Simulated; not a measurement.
# The cost of calculations on BSiH3Se

BSiH3Se has 6 atoms, and is taken here as neutral and with spin multiplicity 1. A run at the CCSD(T)/def2-TZVPP level (163 basis functions) finished in 37 s, on 2 threads of an Arm Neoverse V2. Every run below took under a minute.

Neighbour distances include: Si–Se 2.31 Å, B–Se 1.91 Å, B–Si 1.94 Å, Si–H 1.48 Å. Single points, computed with an electronic-structure code. Settings: def2-TZVPP (163 functions). Each run used 2 threads of an Arm Neoverse V2.
- PBE-D4: 1.8 s; energy −2717.16746 hartree
- r²SCAN-D4: 3.7 s; energy −2717.66331 hartree
- B3LYP-D4: 2.8 s; energy −2717.78536 hartree
- PBE0-D4: 2.6 s; energy −2717.27848 hartree, HOMO–LUMO gap 5.32 eV
- ωB97M-V: 9.0 s; energy −2717.54068 hartree
- CCSD(T) (15 frozen orbitals): 37 s; energy −2715.76303 hartree, correlation energy −0.54038 hartree

With matching settings and hardware, r²SCAN-D4 took about 2.1 times as long as PBE-D4, ωB97M-V about 5.1 times and CCSD(T) about 21 times.

The CCSD(T) run was launched with `dft run in.yaml --threads 2 --pin off --events-out ev --progress --plain --max-ram 4352MiB`.

Times are wall-clock times, each measured once on a shared host, where other jobs can slow it. The program was a development build of December 2026, and later builds may differ in speed. Unless noted, its times include a search for a lower state from other starts. Results belong to these settings; their convergence is not shown here.
